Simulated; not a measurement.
# How long does CCSD(T) take for Li2I2?

Li2I2 has 4 atoms, and is taken here with a charge of −1 and with spin multiplicity 2. A run at the CCSD(T)/def2-SVPD level (94 basis functions) took 35 s, on 4 threads of an Arm Neoverse V1, building on an earlier run. Every run below took under a minute.

Neighbour distances: Li–I 2.52 to 2.66 Å. Single points, computed with an electronic-structure code. Settings: unrestricted; no search from other starts. Hardware for each run: 4 threads of an Arm Neoverse V1.

| Method | Basis | Energy (hartree) | Correlation energy (hartree) | Wall time | Notes |
| --- | --- | --- | --- | --- | --- |
| LDA | def2-TZVPD (152 functions) | −609.57331 | – | 1.2 s | core potential; started from an earlier run |
| PBE-D4 | def2-TZVPD (152 functions) | −610.61266 | – | 2.1 s | core potential; started from an earlier run |
| r²SCAN-D4 | def2-TZVPD (152 functions) | −610.90953 | – | 6.0 s | core potential; started from an earlier run |
| HF | STO-3G (64 functions) | −13716.28688 | – | 1.1 s |  |
| PBE0-D4 | def2-TZVPD (152 functions) | −610.67851 | – | 3.3 s | core potential; started from an earlier run |
| r²SCAN0-D4 | def2-TZVPD (152 functions) | −610.86260 | – | 7.5 s | core potential; started from an earlier run |
| ωB97X-V | def2-TZVPD (152 functions) | −610.65153 | – | 9.5 s | core potential; started from an earlier run |
| MP2 | def2-TZVPD (152 functions) | −609.53918 | −1.07363 | 6.0 s | 8 frozen orbitals; core potential; started from an earlier run |
| RPA@PBE | def2-TZVPD (152 functions) | −609.84450 | −1.40168 | 8.5 s | 8 frozen orbitals; core potential; started from an earlier run |
| CCSD(T) | def2-SVPD (94 functions) | −608.73866 | −0.29545 | 35 s | 8 frozen orbitals; core potential; started from an earlier run |

No ratio to PBE-D4/def2-TZVPD is drawn for the higher levels, because of different settings or a start from an earlier run. The highest filled level lies above zero in at least one run, where the extra charge is then held only by the finite basis.

The CCSD(T)/def2-SVPD run was launched with `dft run in.yaml --threads 4 --pin off --events-out ev --progress --plain --max-ram 3916MiB`.

Each time is the wall time of a single run on a host shared with other jobs, which makes it rough. The times of the program are those of a development build of December 2026. The results hold for the settings shown, and need not be converged.
